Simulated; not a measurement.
# What PBE and CCSD(T) cost for GaSiH3Cl2

GaSiH3Cl2 has 7 atoms, and is taken here with a charge of +1 and with spin multiplicity 2. A run at the CCSD(T)/def2-TZVPP level (216 basis functions) took 10 s, on one NVIDIA H100 GPU and 2 threads of an AMD EPYC 7R13 (Zen 3). Every run below took under a minute.

Neighbour distances: Ga–Cl 2.14 Å, Ga–Si 2.40 Å, Si–H 1.48 to 1.49 Å. Single points, run with an electronic-structure code. Settings: unrestricted.

| Method | Basis | Energy (hartree) | Correlation energy (hartree) | Wall time | Hardware | Notes |
| --- | --- | --- | --- | --- | --- | --- |
| PBE-D4 | def2-TZVPP (216 functions) | −3135.52193 | – | 16 s | 2 threads, AMD EPYC 7R13 (Zen 3) |  |
| r²SCAN-D4 | def2-TZVPP (216 functions) | −3136.23611 | – | 27 s | 2 threads, AMD EPYC 7R13 (Zen 3) |  |
| B3LYP-D4 | def2-TZVPP (216 functions) | −3136.44223 | – | 20 s | 2 threads, AMD EPYC 7R13 (Zen 3) |  |
| PBE0-D4 | def2-TZVPP (216 functions) | −3135.65345 | – | 21 s | 2 threads, AMD EPYC 7R13 (Zen 3) |  |
| ωB97M-V | def2-TZVPP (216 functions) | −3136.14020 | – | 52 s | 2 threads, AMD EPYC 7R13 (Zen 3) |  |
| B2PLYP | def2-TZVPP (216 functions) | −3135.57720 | – | 26 s | 2 threads, AMD EPYC 7R13 (Zen 3) | 24 frozen orbitals |
| MP2 | def2-TZVP (177 functions) | −3133.40384 | −0.68060 | 33 s | 2 threads, AMD EPYC 7R13 (Zen 3) | 24 frozen orbitals |
| CCSD(T) | def2-TZVPP (216 functions) | −3133.50544 | −0.78148 | 10 s | 1 × NVIDIA H100 + 2 threads, AMD EPYC 7R13 (Zen 3) | 24 frozen orbitals |

No ratio to PBE-D4/def2-TZVPP is drawn for the higher levels, because of different hardware or settings or searches for a lower state.

The CCSD(T)/def2-TZVPP run was launched with `dft run in.yaml --threads 2 --pin off --events-out ev --progress --plain --max-ram 22528MiB --backend cuda --devices 0, --max-vram 18GiB`.

Times are wall-clock times, each measured once on a shared host, where other jobs can slow it. Other jobs may have used the GPU too. The times of the program are those of a development build of December 2026. Unless noted, its times include a search for a lower state from other starts. The results hold for the settings shown, and need not be converged.
